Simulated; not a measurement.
# What HF and r²SCAN cost for C3H10AlNO

C3H10AlNO has 16 atoms, and is taken here as neutral and with spin multiplicity 1. A run at the r²SCAN-D4/def2-SVP level (138 basis functions) finished in 2.4 s, on 2 threads of an Intel Xeon Platinum 8375C (Ice Lake). Every run below took under ten seconds.

Neighbour distances include: Al–N 2.06 Å, Al–C 1.99 to 2.00 Å, C–O 1.40 to 1.45 Å, C–N 1.50 Å. Single points, computed with an electronic-structure code. Each one ran with 2 threads of an Intel Xeon Platinum 8375C (Ice Lake).

| Method | Basis | Energy (hartree) | HOMO–LUMO gap (eV) | Wall time | Notes |
| --- | --- | --- | --- | --- | --- |
| r²SCAN-D4 | def2-SVP (138 functions) | −492.27148 | 5.12 | 2.4 s | no search from other starts |
| HF | STO-3G (44 functions) | −484.62209 | – | 0.28 s |  |

No ratio is drawn from the two times, since the runs differ in settings.

The r²SCAN-D4/def2-SVP run was launched with `dft run input.yaml --threads 2 --pin off --max-ram 5220MiB --events-out events.jsonl --progress --plain --runs-dir runs`.

Times are wall-clock times, each measured once on a shared host, where other jobs can slow it. The times of the program are those of a development build of December 2026. Unless noted, its times include a search for a lower state from other starts. Results belong to these settings; their convergence is not shown here.
